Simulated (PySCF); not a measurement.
The cost of calculations on HoI4

HoI4 has 5 atoms, and is taken here with a charge of −1 and with spin multiplicity 1. A run at the CAM-B3LYP level (137 basis functions) took 11 s in PySCF, on 4 threads of an Arm Neoverse V2, building on an earlier run.

Neighbour distances: Ho–I 2.89 Å. Single points with forces, computed with PySCF 2.14.0. Settings: Ho lcecp-1-SVP with ECP56, I def2-SVP with ECP28 (137 functions); density fitting; 10 f electrons in the core, outside the multiplicity; started from an earlier run. Hardware for each run: 4 threads of an Arm Neoverse V2.

Method     Energy (hartree)  HOMO–LUMO gap (eV)  Wall time
PBE        −1228.84461       4.39                6.4 s
CAM-B3LYP  −1228.87455       8.49                11 s

No cost ratio is given, because of a start from an earlier run.

The CAM-B3LYP run was launched with:
    OMP_NUM_THREADS=4 python run.py

Each time is the wall time of a single run on a shared host, where other jobs can slow it. The results hold for the settings shown, and need not be converged.
